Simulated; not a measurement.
# What r²SCAN and CCSD(T) cost for CH3ClFMoNO

CH3ClFMoNO has 9 atoms, and is taken here as neutral and with spin multiplicity 1. A run at the CCSD(T)/def2-SVP level (120 basis functions) took 24 s, on 2 threads of an Intel Xeon Platinum 8488C (Sapphire Rapids).

Neighbour distances include: Mo–Cl 2.30 Å, Mo–F 1.86 Å, Mo–O 1.65 Å, Mo–N 1.94 Å. Single points, computed with an electronic-structure code. Settings: core potential. Hardware for each run: 2 threads of an Intel Xeon Platinum 8488C (Sapphire Rapids).

| Method | Basis | Energy (hartree) | Correlation energy (hartree) | Wall time | Notes |
| --- | --- | --- | --- | --- | --- |
| MP2 | def2-TZVPP (264 functions) | −797.25709 | −1.65470 | 9.3 s | 9 frozen orbitals |
| CCSD(T) | def2-SVP (120 functions) | −796.35451 | −1.27737 | 24 s | 9 frozen orbitals |

No cost ratio is given, since the runs differ in settings.

Another geometry was used too. Neighbour distances include: Mo–Cl 2.21 Å, Mo–F 1.79 Å, Mo–O 1.64 Å, Mo–N 1.91 Å. Single point, computed with an electronic-structure code. Settings: def2-SVP (120 functions); no search from other starts; core potential. r²SCAN-D4 took 2.1 s on 2 threads of an Intel Xeon Platinum 8488C (Sapphire Rapids). Result: energy −797.79501 hartree, HOMO–LUMO gap 2.52 eV.

The CCSD(T)/def2-SVP run was launched with `dft run input.yaml --threads 2 --pin off --max-ram 5220MiB --events-out events.jsonl --progress --plain --runs-dir runs`.

Each time is the wall time of a single run on a host shared with other jobs, which makes it rough. The program was a development build of December 2026, and later builds may differ in speed. Unless noted, its times include a search for a lower state from other starts. Results belong to these settings; their convergence is not shown here.
